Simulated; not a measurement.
# What r²SCAN and CCSD(T) cost for SiPH5S

SiPH5S (SMILES [SiH3]SP) has 8 atoms, and is taken here as neutral and with spin multiplicity 1. A run at the CCSD(T)/def2-TZVP level (141 basis functions) needed 8.4 s, on 1 thread of an Intel Xeon 6975P-C (Granite Rapids). Every run below took under ten seconds.

Neighbour distances: P–S 2.15 Å, Si–S 2.15 Å, P–H 1.43 Å, Si–H 1.49 Å. Single points, computed with an electronic-structure code. Each one ran with 1 thread of an Intel Xeon 6975P-C (Granite Rapids).

| Method | Basis | Energy (hartree) | Correlation energy (hartree) | HOMO–LUMO gap (eV) | Dipole (D) | Wall time | Notes |
| --- | --- | --- | --- | --- | --- | --- | --- |
| PBE0 | def2-TZVPD (177 functions) | −1031.70403 | – | 6.57 | 1.42 | 5.1 s | also forces |
| CCSD(T) | def2-TZVP (141 functions) | −1030.69402 | −0.52168 | – | – | 8.4 s | 15 frozen orbitals |

No ratio is drawn from the two times, since the runs differ in settings.

Another geometry was used too. Neighbour distances: P–S 2.09 Å, Si–S 2.17 Å, P–H 1.40 Å, Si–H 1.45 to 1.46 Å. Single point, run with an electronic-structure code. Settings: def2-SVP (79 functions); no search from other starts. r²SCAN-D4 took 1.1 s on 1 thread of an Intel Xeon 6975P-C (Granite Rapids). Result: energy −1031.65049 hartree, HOMO–LUMO gap 5.33 eV.

The CCSD(T)/def2-TZVP run was launched with `dft run input.yaml --threads 1 --pin off --max-ram 2610MiB --events-out events.jsonl --progress --plain --runs-dir runs`.

Each time is the wall time of a single run on a shared host, where other jobs can slow it. The program was a development build of December 2026, and later builds may differ in speed. Unless noted, its times include a search for a lower state from other starts. Results belong to these settings; their convergence is not shown here.
